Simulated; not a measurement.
# BPH3ClF2 at 2 levels of theory: results, times and hardware

BPH3ClF2 has 8 atoms, and is taken here as neutral and with spin multiplicity 1. A geometry optimisation at the PBE0/def2-SVP level (93 basis functions) needed 49 s, on 2 threads of an Arm Neoverse V1.

Neighbour distances at the start: B–Cl 1.75 Å, B–F 1.31 to 1.32 Å, P–H 1.42 Å. No bond of normal length joins BClF2 and PH3, which come within 2.13 Å. Geometry optimisation, computed with an electronic-structure code. Settings: def2-SVP (93 functions). PBE0 took 49 s on 2 threads of an Arm Neoverse V1. Result: energy −1027.10742 hartree, dipole 0.72 D.

Neighbour distances at the start: B–Cl 1.83 Å, B–F 1.32 to 1.33 Å, P–H 1.43 Å. No bond of normal length joins BClF2 and PH3, which come within 2.28 Å. Geometry optimisation, run with an electronic-structure code. Settings: def2-SVP (93 functions). PBE-D4 took 37 s on 2 threads of an Arm Neoverse N1. Result: energy −1027.03667 hartree, dipole 0.62 D.

The PBE0 run was launched with `dft run input.yaml --threads 2 --pin off --max-ram 3072MiB --backend cpu --events-out ev --progress --plain --runs-dir out`.

Times are wall-clock times, each measured once on a shared host, where other jobs can slow it. The times of the program are those of a development build of December 2026. Unless noted, its times include a search for a lower state from other starts. Results belong to these settings; their convergence is not shown here.
